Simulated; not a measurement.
# C6H5FSi: results and run times by method

C6H5FSi (SMILES C#C[Si]1(F)C=CC=C1) has 13 atoms, and is taken here as neutral and with spin multiplicity 1. A run at the CCSD(T)/def2-SVP level (141 basis functions) finished in 17 s, on 2 threads of an Intel Xeon 6975P-C (Granite Rapids).

Neighbour distances: Si–F 1.63 Å, Si–C 1.83 to 1.87 Å, C–C 1.22 to 1.50 Å, C–H 1.08 to 1.10 Å. Single points, run with an electronic-structure code. Each one ran with 2 threads of an Intel Xeon 6975P-C (Granite Rapids).

| Method | Basis | Energy (hartree) | Correlation energy (hartree) | Wall time | Notes |
| --- | --- | --- | --- | --- | --- |
| MP2 | def2-TZVPP (329 functions) | −619.89945 | −1.27948 | 11 s | 12 frozen orbitals |
| CCSD(T) | def2-SVP (141 functions) | −619.24998 | −1.12375 | 17 s | 12 frozen orbitals |

No ratio is drawn from the two times, since the runs differ in settings.

Another geometry was used too. Neighbour distances: Si–F 1.62 Å, Si–C 1.84 to 1.89 Å, C–C 1.20 to 1.46 Å, C–H 1.05 to 1.08 Å. Single point, run with an electronic-structure code. Settings: def2-SVP (141 functions); no search from other starts. r²SCAN-D4 took 1.5 s on 2 threads of an Intel Xeon 6975P-C (Granite Rapids). Result: energy −620.39772 hartree, HOMO–LUMO gap 3.24 eV.

The CCSD(T)/def2-SVP run was launched with `dft run input.yaml --threads 2 --pin off --max-ram 5220MiB --events-out events.jsonl --progress --plain --runs-dir runs`.

Times are wall-clock times, each measured once on a shared host, where other jobs can slow it. The times of the program are those of a development build of December 2026. Unless noted, its times include a search for a lower state from other starts. Results belong to these settings; their convergence is not shown here.
